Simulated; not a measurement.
# What PBE and r²SCAN cost for LiScO2

The system is a crystal of composition LiScO2. A relaxation of cell and atoms at the r²SCAN level (8 atoms, 8×8×8 k mesh) took 1.9 min, on 1 thread of an Arm Neoverse V1. Every run below took under five minutes.

Starting cell: 8 atoms, space group I4_1/amd, edges of 5.494 Å, angles of 135.2°, 135.2° and 65.3°, 10.15 Å³ per atom. Relaxations of cell and atoms, run with an electronic-structure code. Settings: an 8×8×8 k mesh; no spin polarisation. Each run used 1 thread of an Arm Neoverse V1.

| Method | Basis | Relaxed volume (Å³/atom) | Gap (eV) | Wall time |
| --- | --- | --- | --- | --- |
| PBE | PAW, 420 eV | 10.37 | 3.97 | 70 s |
| r²SCAN | PAW, 500 eV | 10.13 | 4.52 | 1.9 min |

No cost ratio is given, since the runs differ in settings.

The r²SCAN run was launched with `dft run input.yaml --threads 1 --pin off --max-ram 2560MiB --backend cpu --events-out ev --progress --plain --runs-dir out`.

Times are wall-clock times, each measured once on a shared host, where other jobs can slow it. The program was a development build of December 2026, and later builds may differ in speed. Gaps are read on the k mesh, which can miss the band edges. The results hold for the settings shown, and need not be converged.
